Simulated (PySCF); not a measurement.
What BLYP and PBE0 cost for C3H3FO2

C3H3FO2 has 9 atoms, and is taken here as neutral and with spin multiplicity 1. An NMR calculation at the PBE0/pcSseg-1 level (117 basis functions) finished in 8.1 s in PySCF, on 1 thread of an Arm Neoverse V1. Every run below took under ten seconds.

Neighbour distances include: C–F 1.33 Å, C–O 1.21 to 1.31 Å, C–C 1.36 to 1.44 Å, O–H 0.99 Å. NMR calculations, run with PySCF 2.14.0 (with in-house routines). Settings: pcSseg-1 (117 functions); density fitting; continuum solvent, cyclohexane. Each one ran with 1 thread of an Arm Neoverse V1.

Method  Mean C shielding (ppm)  Mean H shielding (ppm)  HOMO–LUMO gap (eV)  Wall time
BLYP    29.5                    23.09                   4.02                6.3 s
PBE0    36.7                    22.85                   6.15                8.1 s

With matching settings and hardware, PBE0 took about 1.3 times as long as BLYP.

Each time is the wall time of a single run on a host shared with other jobs, which makes it rough. Results belong to these settings; their convergence is not shown here.
